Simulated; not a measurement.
# How long does PBE0 take for K2Na?

K2Na has 3 atoms, and is taken here with a charge of −1 and with spin multiplicity 3, which need not be its ground state. A run at the PBE0/def2-TZVPD level (107 basis functions) took 4.4 s, on 4 threads of an Arm Neoverse V1. Every run below took under ten seconds.

Neighbour distances: K–K 4.08 Å, K–Na 3.87 to 4.36 Å. Single points, computed with an electronic-structure code. Settings: def2-TZVPD (107 functions); unrestricted; no search from other starts. Hardware for each run: 4 threads of an Arm Neoverse V1.
- PBE (started from an earlier run): 2.3 s; energy −1361.60493 hartree
- r²SCAN (started from an earlier run): 6.5 s; energy −1362.04277 hartree
- PBE0: 4.4 s; energy −1361.71225 hartree

No ratio to PBE is drawn for r²SCAN or PBE0, because of different settings or a start from an earlier run. The highest filled level lies above zero in at least one run, where the extra charge is then held only by the finite basis.

The PBE0 run was launched with `dft run in.yaml --threads 4 --pin off --events-out ev --progress --plain --max-ram 3916MiB`.

Each time is the wall time of a single run on a shared host, where other jobs can slow it. The times of the program are those of a development build of December 2026. The results hold for the settings shown, and need not be converged.
